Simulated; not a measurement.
# What PBE and RPA@PBE cost for B10Bi

B10Bi has 11 atoms, and is taken here with a charge of −1 and with spin multiplicity 1. A run at the RPA@PBE/def2-SVPD level (232 basis functions) needed 19 s, on 4 threads of an Arm Neoverse V1, building on an earlier run.

Neighbour distances: B–Bi 2.59 to 2.65 Å, B–B 1.56 to 1.85 Å. Single points, computed with an electronic-structure code. Settings: no search from other starts; core potential; started from an earlier run. Each run used 4 threads of an Arm Neoverse V1.

| Method | Basis | Energy (hartree) | Correlation energy (hartree) | HOMO–LUMO gap (eV) | Wall time | Notes |
| --- | --- | --- | --- | --- | --- | --- |
| LDA | def2-TZVPD (426 functions) | −460.02388 | – | 0.98 | 8.0 s |  |
| PBE-D4 | def2-TZVPD (426 functions) | −462.68936 | – | 1.02 | 15 s | also forces |
| B97M-V | def2-TZVPD (426 functions) | −463.15763 | – | 1.21 | 42 s |  |
| r²SCAN-D4 | def2-TZVPD (426 functions) | −462.96436 | – | 1.16 | 21 s |  |
| PBE0-D4 | def2-TZVPD (426 functions) | −462.67501 | – | 2.26 | 34 s |  |
| r²SCANh-D4 | def2-TZVPD (426 functions) | −462.92446 | – | 1.63 | 34 s |  |
| MP2 | def2-SVPD (232 functions) | −460.88176 | −1.02935 | – | 14 s | 14 frozen orbitals |
| RPA@PBE | def2-SVPD (232 functions) | −461.37192 | −1.60123 | – | 19 s | 14 frozen orbitals |

No ratio to PBE-D4/def2-TZVPD is drawn for the higher levels, since the runs differ in settings.

The RPA@PBE/def2-SVPD run was launched with `dft run in.yaml --threads 4 --pin off --events-out ev --progress --plain --max-ram 4787MiB`.

Times are wall-clock times, each measured once on a shared host, where other jobs can slow it. The times of the program are those of a development build of December 2026. Results belong to these settings; their convergence is not shown here.
